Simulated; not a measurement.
# CBr2ClF: results and run times by method

CBr2ClF (SMILES F[C-](Br)[Br+]Cl) has 5 atoms, and is taken here as neutral and with spin multiplicity 1. A run at the CCSD(T)/def2-SVP level (110 basis functions) finished in 17 s, on 2 threads of an Intel Xeon Platinum 8488C (Sapphire Rapids).

Neighbour distances: Br–Cl 2.48 Å, C–Br 1.86 to 1.87 Å, C–F 1.30 Å. Single points, computed with an electronic-structure code. Each one ran with 2 threads of an Intel Xeon Platinum 8488C (Sapphire Rapids).
- MP2 (def2-TZVPP, 200 functions; 25 frozen orbitals): 9.9 s; energy −5742.73173 hartree, correlation energy −1.17828 hartree
- CCSD(T) (def2-SVP, 110 functions; 25 frozen orbitals): 17 s; energy −5741.56520 hartree, correlation energy −0.98424 hartree

No ratio is drawn from the two times, since the runs differ in settings.

Another geometry was used too. Neighbour distances: Br–Cl 2.44 Å, C–Br 1.81 to 1.87 Å, C–F 1.33 Å. Single point, computed with an electronic-structure code. Settings: def2-SVP (110 functions); no search from other starts. r²SCAN-D4 took 1.7 s on 2 threads of an Intel Xeon Platinum 8488C (Sapphire Rapids). Result: energy −5745.34567 hartree.

The CCSD(T)/def2-SVP run was launched with `dft run input.yaml --threads 2 --pin off --max-ram 4350MiB --events-out events.jsonl --progress --plain --runs-dir runs`.

Each time is the wall time of a single run on a host shared with other jobs, which makes it rough. The program was a development build of December 2026, and later builds may differ in speed. Unless noted, its times include a search for a lower state from other starts. The results hold for the settings shown, and need not be converged.
